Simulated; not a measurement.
# TiRu2Si at 2 levels of theory: results, times and hardware

The system is a crystal of composition TiRu2Si. A relaxation of cell and atoms at the r²SCAN level (4 atoms, 14×14×14 k mesh) needed 55 s, on 1 thread of an Intel Xeon 6975P-C (Granite Rapids).

Starting cell: 4 atoms, space group Fm-3m, edges of 4.240 Å, angles of 60°, 13.48 Å³ per atom. Relaxations of cell and atoms, computed with an electronic-structure code. Settings: a 14×14×14 k mesh; no spin polarisation.
- PBE-D3(BJ) (plane waves to 420 eV with PAW): 31 s on 1 thread of an Intel Xeon Platinum 8488C (Sapphire Rapids); relaxed volume 13.07 Å³/atom, no gap
- r²SCAN (plane waves to 500 eV with PAW): 55 s on 1 thread of an Intel Xeon 6975P-C (Granite Rapids); relaxed volume 13.23 Å³/atom, gap 0.11 eV

No ratio is drawn from the two times, since the runs differ in hardware and settings.

The r²SCAN run was launched with `dft run input.yaml --threads 1 --pin off --max-ram 2560MiB --backend cpu --events-out ev --progress --plain --runs-dir out`.

Times are wall-clock times, each measured once on a host shared with other jobs, which makes it rough. The times of the program are those of a development build of December 2026. Gaps are read on the k mesh, which can miss the band edges. Results belong to these settings; their convergence is not shown here.
